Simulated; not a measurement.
# C5H5ClO2 at 3 levels of theory: results, times and hardware

C5H5ClO2 (SMILES COC1C(=O)C=C1Cl) has 13 atoms, and is taken here as neutral and with spin multiplicity 1. A run at the CCSD(T)/def2-SVP level (141 basis functions) took 66 s, on 2 threads of an Arm Neoverse V2.

Neighbour distances: C–Cl 1.69 Å, C–O 1.20 to 1.40 Å, C–C 1.35 to 1.56 Å, C–H 1.09 to 1.11 Å. Single points, computed with an electronic-structure code. Each one ran with 2 threads of an Arm Neoverse V2.
- MP2 (def2-TZVPP, 329 functions; 12 frozen orbitals): 20 s; energy −802.98579 hartree, correlation energy −1.44166 hartree
- CCSD(T) (def2-SVP, 141 functions; 12 frozen orbitals): 66 s; energy −802.22734 hartree, correlation energy −1.24207 hartree

No ratio is drawn from the two times, since the runs differ in settings.

Another geometry was used too. Neighbour distances: C–Cl 1.68 Å, C–O 1.19 to 1.41 Å, C–C 1.35 to 1.57 Å, C–H 1.07 to 1.10 Å. Single point, computed with an electronic-structure code. Settings: def2-SVP (141 functions); no search from other starts. r²SCAN-D4 took 3.9 s on 2 threads of an Arm Neoverse V2. Result: energy −803.49319 hartree, HOMO–LUMO gap 3.57 eV.

The CCSD(T)/def2-SVP run was launched with `dft run input.yaml --threads 2 --pin off --max-ram 5220MiB --events-out events.jsonl --progress --plain --runs-dir runs`.

Each time is the wall time of a single run on a shared host, where other jobs can slow it. The program was a development build of December 2026, and later builds may differ in speed. Unless noted, its times include a search for a lower state from other starts. Results belong to these settings; their convergence is not shown here.
